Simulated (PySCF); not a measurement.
# C5H6N4O at 2 levels of theory: results, times and hardware

C5H6N4O (SMILES COCc1nc(C#N)n[nH]1) has 16 atoms, and is taken here as neutral and with spin multiplicity 1. An NMR calculation at the PBE0/pcSseg-1 level (200 basis functions) took 36 s in PySCF, on 1 thread of an Arm Neoverse V1. Every run below took under a minute.

Neighbour distances include: C–O 1.41 Å, N–N 1.33 Å, C–N 1.14 to 1.36 Å, C–C 1.41 to 1.48 Å. NMR calculations, computed with PySCF 2.14.0 (with in-house routines). Settings: pcSseg-1 (200 functions); density fitting. Hardware for each run: 1 thread of an Arm Neoverse V1.

| Method | Mean C shielding (ppm) | Mean H shielding (ppm) | HOMO–LUMO gap (eV) | Wall time | Notes |
| --- | --- | --- | --- | --- | --- |
| BP86 | 71.9 | 26.40 | 4.79 | 46 s |  |
| PBE0 | 75.7 | 26.46 | 7.04 | 36 s | also field gradients |

No cost ratio is given, since the runs differ in settings.

Times are wall-clock times, each measured once on a host shared with other jobs, which makes it rough. The results hold for the settings shown, and need not be converged.
